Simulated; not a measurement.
# How long does r²SCAN take for CH4ClLiSi?

CH4ClLiSi has 8 atoms, and is taken here as neutral and with spin multiplicity 1. A run at the r²SCAN-D4/def2-SVP level (79 basis functions) needed 1.5 s, on 1 thread of an Intel Xeon 6975P-C (Granite Rapids). Every run below took under ten seconds.

Neighbour distances include: Si–Cl 2.05 Å, Si–C 1.91 Å, Li–Cl 2.35 Å, Li–Si 2.53 Å. Single points, run with an electronic-structure code. Hardware for each run: 1 thread of an Intel Xeon 6975P-C (Granite Rapids).
- r²SCAN-D4 (def2-SVP, 79 functions; no search from other starts): 1.5 s; energy −797.31075 hartree
- HF (STO-3G, 32 functions): 0.14 s; energy −787.24865 hartree

No cost ratio is given, since the runs differ in settings.

The r²SCAN-D4/def2-SVP run was launched with `dft run input.yaml --threads 1 --pin off --max-ram 2610MiB --events-out events.jsonl --progress --plain --runs-dir runs`.

Each time is the wall time of a single run on a shared host, where other jobs can slow it. The times of the program are those of a development build of December 2026. Unless noted, its times include a search for a lower state from other starts. Results belong to these settings; their convergence is not shown here.
